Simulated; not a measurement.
# SnSiH3ClF: results and run times by method

SnSiH3ClF has 7 atoms, and is taken here as neutral and with spin multiplicity 2. A run at the MP2/def2-SVP level (91 basis functions) took 2.8 s, on 1 thread of an AMD EPYC 7R13 (Zen 3). Every run below took under a minute.

Neighbour distances include: Sn–Cl 2.36 Å, Sn–Si 2.56 Å, Sn–F 1.94 Å, Sn–H 1.71 Å. Single points, computed with an electronic-structure code. Settings: def2-SVP (91 functions); unrestricted; core potential. Each one ran with 1 thread of an AMD EPYC 7R13 (Zen 3).
- PBE: 3.6 s; energy −1064.89571 hartree
- HF: 3.3 s; energy −1062.67945 hartree
- B3LYP: 5.7 s; energy −1065.44216 hartree
- ωB97M-V: 20 s; energy −1065.20821 hartree
- MP2 (15 frozen orbitals): 2.8 s; energy −1063.18542 hartree, correlation energy −0.50597 hartree

No ratio to PBE is drawn for B3LYP, ωB97M-V or MP2, because of different settings or searches for a lower state.

The MP2 run was launched with `dft run run.yaml --threads 1 --pin off --max-ram 3480MiB --events-out events.jsonl --progress --plain --runs-dir runs`.

Times are wall-clock times, each measured once on a shared host, where other jobs can slow it. The times of the program are those of a development build of December 2026. Unless noted, its times include a search for a lower state from other starts. Results belong to these settings; their convergence is not shown here.
